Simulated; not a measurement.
The cost of calculations on MgNH6O2Cl

MgNH6O2Cl has 11 atoms, and is taken here as neutral and with spin multiplicity 1. A geometry optimisation at the BHLYP-D4/def2-SVP level (108 basis functions) took 29 s, on 2 threads of an Intel Xeon Platinum 8488C (Sapphire Rapids). Every run below took under a minute.

Neighbour distances at the start: Mg–Cl 2.19 Å, Mg–N 2.06 Å, O–H 0.96 to 0.97 Å, N–H 1.01 Å. No bond of normal length joins MgNH2Cl, H2O and H2O, which come within 2.26 Å. Geometry optimisation, computed with an electronic-structure code. Settings: def2-SVP (108 functions). BHLYP-D4 took 29 s on 2 threads of an Intel Xeon Platinum 8488C (Sapphire Rapids). Result: energy −868.77088 hartree, dipole 4.85 D.

Neighbour distances at the start: Mg–Cl 2.22 Å, Mg–N 2.07 Å, O–H 0.97 to 0.98 Å, N–H 1.02 Å. No bond of normal length joins MgNH2Cl, H2O and H2O, which come within 2.26 Å. Geometry optimisation, computed with an electronic-structure code. Settings: def2-mTZVP (121 functions). PBE-D4 took 44 s on 4 threads of an Arm Neoverse N1. Result: energy −868.78196 hartree, dipole 4.57 D.

The BHLYP-D4/def2-SVP run was launched with:
    dft run input.yaml --threads 2 --pin off --max-ram 3072MiB --backend cpu --events-out ev --progress --plain --runs-dir out

Times are wall-clock times, each measured once on a host shared with other jobs, which makes it rough. The program was a development build of December 2026, and later builds may differ in speed. Unless noted, its times include a search for a lower state from other starts. The results hold for the settings shown, and need not be converged.
